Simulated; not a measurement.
# What PBE and r²SCAN cost for Gd2IrAg

The system is a crystal of composition Gd2IrAg. A relaxation of cell and atoms at the r²SCAN level (4 atoms, 12×12×12 k mesh) took 6.5 min, on 1 thread of an Arm Neoverse V2. Every run below took under ten minutes.

Starting cell: 4 atoms, space group Fm-3m, edges of 4.999 Å, angles of 60°, 22.08 Å³ per atom. Relaxations of cell and atoms, run with an electronic-structure code. Further output: populations. Settings: a 12×12×12 k mesh; spin-polarised. Each one ran with 1 thread of an Arm Neoverse V2.

| Method | Basis | Relaxed volume (Å³/atom) | Gap (eV) | Net moment (μB) | Wall time |
| --- | --- | --- | --- | --- | --- |
| PBE | PAW, 420 eV | 22.44 | none | 14.19 | 3.4 min |
| r²SCAN | PAW, 500 eV | 22.05 | none | 14.54 | 6.5 min |

No cost ratio is given, since the runs differ in settings.

The r²SCAN run was launched with `dft run input.yaml --threads 1 --pin off --max-ram 2560MiB --backend cpu --events-out ev --progress --plain --runs-dir out`.

Times are wall-clock times, each measured once on a shared host, where other jobs can slow it. The times of the program are those of a development build of December 2026. With spin, its times can include a search for a lower state. Some runs may not have reached the lowest state. Results belong to these settings; their convergence is not shown here.
